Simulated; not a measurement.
# The cost of calculations on SnSiH2F2

SnSiH2F2 (SMILES F[SiH](F)[SnH]) has 6 atoms, and is taken here as neutral and with spin multiplicity 3, which need not be its ground state. A run at the PBE0/def2-TZVPD level (197 basis functions) took 7.8 s, on 2 threads of an Intel Xeon Platinum 8375C (Ice Lake). Every run below took under ten seconds.

Neighbour distances: Sn–Si 2.59 Å, Si–F 1.60 Å, Sn–H 1.78 Å, Si–H 1.45 Å. Single points, computed with an electronic-structure code. Settings: unrestricted. Each one ran with 2 threads of an Intel Xeon Platinum 8375C (Ice Lake).

| Method | Basis | Energy (hartree) | Wall time | Notes |
| --- | --- | --- | --- | --- |
| r²SCAN-D4 | def2-SVP (82 functions) | −704.44958 | 1.9 s | no search from other starts; core potential |
| HF | STO-3G (48 functions) | −6446.13333 | 0.71 s |  |

No cost ratio is given, since the runs differ in settings.

Another geometry was used too. Neighbour distances: Sn–Si 2.66 Å, Si–F 1.63 Å, Sn–H 1.78 Å, Si–H 1.49 Å. Single point, computed with an electronic-structure code. Settings: def2-TZVPD (197 functions); unrestricted; core potential. PBE0 took 7.8 s on 2 threads of an Intel Xeon Platinum 8375C (Ice Lake). Result: energy −704.53420 hartree.

The PBE0/def2-TZVPD run was launched with `dft run input.yaml --threads 2 --pin off --max-ram 4350MiB --events-out events.jsonl --progress --plain --runs-dir runs`.

Times are wall-clock times, each measured once on a host shared with other jobs, which makes it rough. The times of the program are those of a development build of December 2026. Unless noted, its times include a search for a lower state from other starts. The results hold for the settings shown, and need not be converged.
